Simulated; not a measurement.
# What r²SCAN and CCSD(T) cost for C8H6S

C8H6S (SMILES C#Cc1ccccc1S) has 15 atoms, and is taken here as neutral and with spin multiplicity 1. A run at the CCSD(T)/def2-SVP level (160 basis functions) took 5.0 min, on 2 threads of an AMD EPYC (Zen 3). Every run below took under ten minutes.

Neighbour distances: C–S 1.77 Å, C–C 1.23 to 1.43 Å, S–H 1.37 Å, C–H 1.08 to 1.10 Å. Single points, run with an electronic-structure code. Each run used 2 threads of an AMD EPYC (Zen 3).

| Method | Basis | Energy (hartree) | Correlation energy (hartree) | Wall time | Notes |
| --- | --- | --- | --- | --- | --- |
| MP2 | def2-TZVPP (374 functions) | −705.43880 | −1.42319 | 94 s | 13 frozen orbitals |
| CCSD(T) | def2-SVP (160 functions) | −704.81505 | −1.27040 | 5.0 min | 13 frozen orbitals |

No cost ratio is given, since the runs differ in settings.

Another geometry was used too. Neighbour distances: C–S 1.77 Å, C–C 1.20 to 1.41 Å, S–H 1.33 Å, C–H 1.05 to 1.08 Å. Single point, run with an electronic-structure code. Settings: def2-SVP (160 functions); no search from other starts. r²SCAN-D4 took 14 s on 2 threads of an AMD EPYC (Zen 3). Result: energy −706.02986 hartree, HOMO–LUMO gap 3.74 eV.

The CCSD(T)/def2-SVP run was launched with `dft run input.yaml --threads 2 --pin off --max-ram 5220MiB --events-out events.jsonl --progress --plain --runs-dir runs`.

Each time is the wall time of a single run on a host shared with other jobs, which makes it rough. The times of the program are those of a development build of December 2026. Unless noted, its times include a search for a lower state from other starts. Results belong to these settings; their convergence is not shown here.
